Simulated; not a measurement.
C4H20N4NiO2 at 9 levels of theory: results, times and hardware

C4H20N4NiO2 has 31 atoms, and is taken here with a charge of +2 and with spin multiplicity 1. A run at the RPA@PBE/def2-TZVP level (475 basis functions) needed 8.0 s, on one NVIDIA H100 GPU and 2 threads of an AMD EPYC 7R13 (Zen 3), building on an earlier run. Every run below took under ten seconds.

Neighbour distances include: Ni–N 1.92 to 1.95 Å, C–N 1.49 to 1.50 Å, C–C 1.51 Å, O–H 0.98 to 0.99 Å. No bond of normal length joins C4H16N4Ni, H2O and H2O, which come within 1.66 Å. Single points, computed with an electronic-structure code. Settings: no search from other starts. Each one ran with one NVIDIA H100 GPU and 2 threads of an AMD EPYC 7R13 (Zen 3).

Method     Basis                      Energy (hartree)  Correlation energy (hartree)  HOMO–LUMO gap (eV)  Wall time  Notes
BLYP-D4    def2-TZVP (475 functions)  −2042.01577       –                             1.97                4.4 s      density fitting; started from an earlier run
PBE-D4     def2-TZVP (475 functions)  −2041.21965       –                             1.89                4.5 s      density fitting; started from an earlier run
r²SCAN-D4  def2-TZVP (475 functions)  −2041.77301       –                             2.29                5.5 s      density fitting; started from an earlier run
HF         6-31G (157 functions)      −2036.64052       –                             15.45               2.4 s
B3LYP-D4   def2-TZVP (475 functions)  −2042.16109       –                             5.02                4.1 s      density fitting; started from an earlier run
PBE0-D4    def2-TZVP (475 functions)  −2041.23612       –                             5.78                4.6 s      density fitting; started from an earlier run
PBE-QIDH   def2-TZVP (475 functions)  −2040.93544       –                             –                   6.5 s      15 frozen orbitals; density fitting; started from an earlier run
MP2        def2-TZVP (475 functions)  −2039.91989       −2.65240                      –                   6.5 s      15 frozen orbitals; started from an earlier run
RPA@PBE    def2-TZVP (475 functions)  −2041.18340       −4.14682                      –                   8.0 s      15 frozen orbitals; started from an earlier run

No ratio to PBE-D4/def2-TZVP is drawn for the higher levels, because of different settings or a start from an earlier run.

The RPA@PBE/def2-TZVP run was launched with:
    dft run in.yaml --threads 2 --pin off --events-out ev --progress --plain --max-ram 22528MiB --backend cuda --devices 0, --max-vram 18GiB

Times are wall-clock times, each measured once on a shared host, where other jobs can slow it. Other jobs may have used the GPU too. The program was a development build of December 2026, and later builds may differ in speed. The results hold for the settings shown, and need not be converged.
